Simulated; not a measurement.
# How long does RPA@PBE take for CoHO2?

CoHO2 has 4 atoms, and is taken here with a charge of +1 and with spin multiplicity 4, which need not be its ground state. A run at the RPA@PBE/def2-SVP level (64 basis functions) took 19 s, on 1 thread of an AMD EPYC 7R13 (Zen 3).

Neighbour distances: Co–O 1.60 to 1.71 Å, Co–H 1.46 Å. Single points, run with an electronic-structure code. Settings: def2-SVP (64 functions); unrestricted. Hardware for each run: 1 thread of an AMD EPYC 7R13 (Zen 3).

| Method | Energy (hartree) | Correlation energy (hartree) | Wall time | Notes |
| --- | --- | --- | --- | --- |
| PBE | −1532.62357 | – | 19 s |  |
| r²SCAN | −1532.90386 | – | 47 s |  |
| HF | −1530.84178 | – | 39 s |  |
| B3LYP | −1532.99134 | – | 55 s |  |
| PBE0 | −1532.55169 | – | 50 s |  |
| ωB97M-V | −1532.80165 | – | 3.9 min |  |
| B2PLYP | −1532.48420 | – | 2.0 min | 11 frozen orbitals |
| RPA@PBE | −1531.66315 | −1.18473 | 19 s | 11 frozen orbitals |

No ratio to PBE is drawn for the higher levels, because of searches for a lower state. ⟨S²⟩ of the unrestricted determinant reaches 5.38, against 3.75 for a pure spin state.

The RPA@PBE run was launched with `dft run in.yaml --threads 1 --pin off --events-out ev --progress --plain --max-ram 4096MiB --backend cpu`.

Times are wall-clock times, each measured once on a host shared with other jobs, which makes it rough. The times of the program are those of a development build of December 2026. Unless noted, its times include a search for a lower state from other starts. The results hold for the settings shown, and need not be converged.
